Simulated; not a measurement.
How long does CCSD(T) take for CH3BBr?

CH3BBr (SMILES B[CH]Br) has 6 atoms, and is taken here as neutral and with spin multiplicity 2. A run at the CCSD(T)/def2-SVP level (75 basis functions) took 14 s, on 1 thread of an Arm Neoverse V2.

Neighbour distances: C–Br 1.88 Å, B–C 1.52 Å, C–H 1.09 Å, B–H 1.19 to 1.20 Å. Single points, run with an electronic-structure code. Settings: unrestricted. Hardware for each run: 1 thread of an Arm Neoverse V2.

Method   Basis                       Energy (hartree)  Correlation energy (hartree)  Wall time  Notes
MP2      def2-TZVPP (152 functions)  −2637.20372       −0.51703                      5.1 s      11 frozen orbitals
CCSD(T)  def2-SVP (75 functions)     −2636.76895       −0.47139                      14 s       11 frozen orbitals

No ratio is drawn from the two times, since the runs differ in settings.

Another geometry was used too. Neighbour distances: C–Br 1.86 Å, B–C 1.51 Å, C–H 1.08 Å, B–H 1.17 Å. Single point, run with an electronic-structure code. Settings: def2-SVP (75 functions); unrestricted; no search from other starts. r²SCAN-D4 took 3.3 s on 1 thread of an Arm Neoverse V2. Result: energy −2638.43266 hartree.

The CCSD(T)/def2-SVP run was launched with:
    dft run input.yaml --threads 1 --pin off --max-ram 2610MiB --events-out events.jsonl --progress --plain --runs-dir runs

Times are wall-clock times, each measured once on a shared host, where other jobs can slow it. The program was a development build of December 2026, and later builds may differ in speed. Unless noted, its times include a search for a lower state from other starts. Results belong to these settings; their convergence is not shown here.
